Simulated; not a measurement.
# How long does CCSD(T) take for Ge2SiH7F?

Ge2SiH7F (SMILES F[SiH]([GeH3])[GeH3]) has 11 atoms, and is taken here as neutral and with spin multiplicity 1. A run at the CCSD(T)/def2-SVP level (131 basis functions) finished in 24 s, on 2 threads of an Intel Xeon Platinum 8259CL (Cascade Lake).

Neighbour distances: Ge–Si 2.38 Å, Si–F 1.64 Å, Ge–H 1.54 Å, Si–H 1.50 Å. Single points, run with an electronic-structure code. Hardware for each run: 2 threads of an Intel Xeon Platinum 8259CL (Cascade Lake).
- MP2 (def2-TZVPP, 267 functions; 24 frozen orbitals): 11 s; energy −4544.19365 hartree, correlation energy −0.90081 hartree
- CCSD(T) (def2-SVP, 131 functions; 24 frozen orbitals): 24 s; energy −4543.33907 hartree, correlation energy −0.81242 hartree

No cost ratio is given, since the runs differ in settings.

Another geometry was used too. Neighbour distances: Ge–Si 2.34 Å, Si–F 1.62 Å, Ge–H 1.50 Å, Si–H 1.46 Å. Single point, computed with an electronic-structure code. Settings: def2-SVP (131 functions); no search from other starts. r²SCAN-D4 took 2.4 s on 2 threads of an Intel Xeon Platinum 8259CL (Cascade Lake). Result: energy −4546.81553 hartree, HOMO–LUMO gap 5.89 eV.

The CCSD(T)/def2-SVP run was launched with `dft run input.yaml --threads 2 --pin off --max-ram 5220MiB --events-out events.jsonl --progress --plain --runs-dir runs`.

Times are wall-clock times, each measured once on a shared host, where other jobs can slow it. The times of the program are those of a development build of December 2026. Unless noted, its times include a search for a lower state from other starts. Results belong to these settings; their convergence is not shown here.
